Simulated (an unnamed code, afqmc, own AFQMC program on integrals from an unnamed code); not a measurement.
# ZrF at 12 levels of theory: results, times and hardware

ZrF has 2 atoms, and is taken here as neutral and with spin multiplicity 6, which need not be its ground state. A run at the CCSD(T)/def2-QZVPP level (138 basis functions) finished in 36 s in the unnamed code, on one NVIDIA H100 GPU and 2 threads of an AMD EPYC 7R13 (Zen 3).

Neighbour distances: Zr–F 1.89 Å. Single points, computed with the unnamed code. Settings: unrestricted; core potential.

| Method | Basis | Energy (hartree) | Correlation energy (hartree) | Wall time | Hardware | Notes |
| --- | --- | --- | --- | --- | --- | --- |
| PBE | def2-SVP (45 functions) | −146.36064 | – | 24 s | 1 thread, Arm Neoverse V1 |  |
| revPBE | def2-SVP (45 functions) | −146.45420 | – | 22 s | 1 thread, Arm Neoverse V1 |  |
| r²SCAN | def2-SVP (45 functions) | −146.43344 | – | 84 s | 1 thread, Arm Neoverse V1 |  |
| HF | def2-SVP (45 functions) | −145.61776 | – | 4.4 s | 1 thread, Arm Neoverse V1 |  |
| B3LYP | def2-SVP (45 functions) | −146.45857 | – | 11 s | 1 thread, Arm Neoverse V1 |  |
| PBE0 | def2-SVP (45 functions) | −146.34731 | – | 11 s | 1 thread, Arm Neoverse V1 |  |
| ωB97M-V | def2-SVP (45 functions) | −146.32968 | – | 46 s | 1 thread, Arm Neoverse V1 |  |
| B2PLYP | def2-SVP (45 functions) | −146.20491 | – | 42 s | 1 thread, Arm Neoverse V1 | 5 frozen orbitals |
| RPA@PBE | def2-SVP (45 functions) | −145.93576 | −0.33408 | 30 s | 1 thread, Arm Neoverse V1 | 5 frozen orbitals |
| CCSD(T) | def2-SVP (45 functions) | −145.80850 | −0.19074 | 46 s | 1 thread, Arm Neoverse V1 | 5 frozen orbitals |
| CCSD(T) | def2-QZVPP (138 functions) | −146.05522 | −0.28713 | 36 s | 1 × NVIDIA H100 + 2 threads, AMD EPYC 7R13 (Zen 3) | 5 frozen orbitals |
| CCSDT(Q) | def2-SVP (45 functions) | −145.81010 | −0.19234 | 2.1 min | 1 thread, Arm Neoverse V1 | 5 frozen orbitals |

No ratio to PBE/def2-SVP is drawn for the higher levels, because of different hardware or settings or searches for a lower state. CCSDT(Q)/def2-SVP lies 1.60 millihartree below CCSD(T)/def2-SVP.

The geometry is the same as above. Single point, computed with afqmc (an in-house AFQMC program). Settings: def2-SVP (45 functions); unrestricted; 11 correlated electrons; integrals made beforehand; AFQMC/HF (phaseless, with the HF trial state; statistical error 0.81 millihartree). Result: energy −145.80245 hartree.

The CCSD(T)/def2-QZVPP run was launched with `dft run in.yaml --threads 2 --pin off --events-out ev --progress --plain --max-ram 23808MiB --backend cuda --devices 0, --max-vram 18GiB`.

Each time is the wall time of a single run on a host shared with other jobs, which makes it rough. Other jobs may have used the GPU too. The times of the unnamed code are those of a development build of December 2026. Unless noted, its times include a search for a lower state from other starts. The results hold for the settings shown, and need not be converged.
